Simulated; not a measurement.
Timings for Ga47AlO72: PBEsol and r²SCAN

The system is a supercell of composition Ga47AlO72 with a charge of −1 per cell. A run at the r²SCAN level (120 atoms, 1×1×1 shifted k mesh) took 11 s, on one NVIDIA GB200 GPU and 8 threads of an Arm Neoverse V2. Every run below took under a minute.

Cell: 120 atoms, edges of 12.277, 9.142 and 11.621 Å, angles of 90°, 103.7° and 90°, 10.56 Å³ per atom. Single point with forces, populations and analysis of states, computed with an electronic-structure code. Settings: plane waves to 500 eV with PAW; a 1×1×1 shifted k mesh; spin-polarised; symmetry off. r²SCAN took 11 s on one NVIDIA GB200 GPU and 8 threads of an Arm Neoverse V2. Result: no gap, largest force 0.123 eV/Å.

Starting cell: 120 atoms, edges of 12.277, 9.142 and 11.621 Å, angles of 90°, 103.7° and 90°, 10.56 Å³ per atom. Its atoms' positions may differ from those above. Relaxation of the atoms, run with an electronic-structure code. Further output: populations. Settings: plane waves to 420 eV with PAW; a 1×1×1 shifted k mesh; spin-polarised; symmetry off. PBEsol took 8.5 s on one NVIDIA GB200 GPU and 8 threads of an Arm Neoverse V2. Result: no gap.

The r²SCAN run was launched with:
    dft run in.yaml --threads 8 --pin off --max-ram 118750MiB --runs-dir r --events-out ev --progress --plain --backend cuda --devices 0, --max-vram 170GiB

Each time is the wall time of a single run on a shared host, where other jobs can slow it. Other jobs may have used the GPU too. The times of the program are those of a development build of December 2026. With spin, its times can include a search for a lower state. The 1×1×1 mesh is coarse, and a denser one would cost more. Some runs may not have reached the lowest state. The results hold for the settings shown, and need not be converged.
